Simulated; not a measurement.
# What LDA and CCSD(T) cost for C2H3AlOS

C2H3AlOS has 8 atoms, and is taken here as neutral and with spin multiplicity 1. A run at the CCSD(T)/def2-TZVPP level (219 basis functions) took 39 s, on 2 threads of an AMD EPYC 9B45 (Zen 5). Every run below took under a minute.

Neighbour distances: Al–S 2.04 Å, Al–C 1.93 to 2.08 Å, C–O 1.13 Å, C–H 1.09 Å. Single points, run with an electronic-structure code. Each one ran with 2 threads of an AMD EPYC 9B45 (Zen 5).

| Method | Basis | Energy (hartree) | Correlation energy (hartree) | HOMO–LUMO gap (eV) | Dipole (D) | Wall time | Notes |
| --- | --- | --- | --- | --- | --- | --- | --- |
| LDA | def2-TZVPP (219 functions) | −790.29798 | – | 2.13 | – | 0.75 s |  |
| BLYP-D4 | def2-TZVPP (219 functions) | −793.96185 | – | 2.14 | – | 1.1 s |  |
| B97M-V | def2-TZVPP (219 functions) | −793.80281 | – | 2.54 | – | 3.8 s |  |
| r²SCAN-D4 | def2-TZVPP (219 functions) | −793.84599 | – | 2.49 | 4.48 | 2.4 s | also forces |
| HSE06-D4 | def2-TZVPP (219 functions) | −793.53062 | – | 3.24 | – | 1.8 s |  |
| PBE0-D4 | def2-TZVPP (219 functions) | −793.55144 | – | 4.00 | – | 1.6 s |  |
| r²SCAN0-D4 | def2-TZVPP (219 functions) | −793.80858 | – | 4.21 | – | 2.5 s |  |
| PBE-QIDH | def2-TZVPP (219 functions) | −793.34545 | – | – | – | 2.9 s | 13 frozen orbitals |
| MP2 | def2-QZVPP (401 functions) | −792.78204 | −0.84583 | – | – | 9.5 s | 13 frozen orbitals |
| RPA@PBE | def2-TZVPP (219 functions) | −793.12764 | −1.28249 | – | – | 3.1 s | 13 frozen orbitals |
| CCSD(T) | def2-TZVPP (219 functions) | −792.76824 | −0.85657 | – | – | 39 s | 13 frozen orbitals |

At the same numerical settings on the same kind of machine, PBE-QIDH/def2-TZVPP took about 2.5 times as long as BLYP-D4/def2-TZVPP, RPA@PBE/def2-TZVPP about 2.7 times and CCSD(T)/def2-TZVPP about 34 times. No ratio to BLYP-D4/def2-TZVPP is drawn for r²SCAN-D4/def2-TZVPP or MP2/def2-QZVPP, since the runs differ in settings.

The CCSD(T)/def2-TZVPP run was launched with `dft run in.yaml --threads 2 --pin off --events-out ev --progress --plain --max-ram 4352MiB`.

Times are wall-clock times, each measured once on a shared host, where other jobs can slow it. The times of the program are those of a development build of December 2026. Unless noted, its times include a search for a lower state from other starts. The results hold for the settings shown, and need not be converged.
